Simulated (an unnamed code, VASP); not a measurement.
NaSi48C48 at 3 levels of theory: results, times and hardware

The system is a supercell of composition NaSi48C48 with a charge of +1 per cell. A run at the HSE06 level (97 atoms, 1×1×1 shifted k mesh) needed 2.9 min in the unnamed code, on 8 threads of an Intel Xeon Platinum 8259CL (Cascade Lake).

Cell: 97 atoms, edges of 10.718, 10.718 and 10.129 Å, angles of 90°, 90° and 120°, 10.39 Å³ per atom. Single points with forces, run with the unnamed code. Settings: a 1×1×1 shifted k mesh; no spin polarisation. Each run used 8 threads of an Intel Xeon Platinum 8259CL (Cascade Lake).

Method  Basis                         Gap (eV)  Largest force (eV/Å)  Wall time
r²SCAN  PAW (an earlier set), 500 eV  3.35      0.093                 19 s
HSE06   PAW (an earlier set), 420 eV  3.92      0.136                 2.9 min

No cost ratio is given, since the runs differ in settings.

The cell is the same as above. Single point with forces and stress, run with VASP 6.6.1. Settings: plane waves to 520 eV with PAW (C, Na_pv, Si); a 1×1×1 shifted k mesh; no spin polarisation; PBE. Result: largest force 0.056 eV/Å.

The HSE06 run was launched with:
    dft run input.yaml --threads 8 --pin off --max-ram 19783MiB --backend cpu --events-out ev --progress --plain --runs-dir out

Each time is the wall time of a single run on a host shared with other jobs, which makes it rough. The unnamed code was a development build of December 2026, and later builds may differ in speed. Gaps lie between the cell's highest filled and lowest empty level on the k mesh. Results belong to these settings; their convergence is not shown here.
